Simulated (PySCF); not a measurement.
# What PBE and PBE0 cost for C2H3BBrFO2

C2H3BBrFO2 (SMILES FC1COB(Br)O1) has 10 atoms, and is taken here as neutral and with spin multiplicity 1. An NMR calculation at the PBE0/pcSseg-1 level (158 basis functions) needed 17 s in PySCF, on 1 thread of an Arm Neoverse V2.

Neighbour distances include: B–Br 1.90 Å, C–F 1.36 Å, C–O 1.39 to 1.42 Å, B–O 1.35 to 1.37 Å. NMR calculations, run with PySCF 2.14.0 (with in-house routines). Settings: pcSseg-1 (158 functions); density fitting. Each one ran with 1 thread of an Arm Neoverse V2.

| Method | Mean C shielding (ppm) | Mean H shielding (ppm) | HOMO–LUMO gap (eV) | Wall time |
| --- | --- | --- | --- | --- |
| OPBE | 92.0 | 26.25 | 6.83 | 20 s |
| PBE | 82.4 | 26.20 | 6.66 | 21 s |
| B97-2 | 90.6 | 26.51 | 8.72 | 17 s |
| LC-ωPBE | 94.4 | 26.48 | 14.09 | 26 s |
| PBE0 | 90.3 | 26.38 | 9.00 | 17 s |

With matching settings and hardware, PBE0 took about 0.80 times as long as PBE. A ratio under one can come from fewer iterations or a quieter host.

Times are wall-clock times, each measured once on a host shared with other jobs, which makes it rough. Results belong to these settings; their convergence is not shown here.
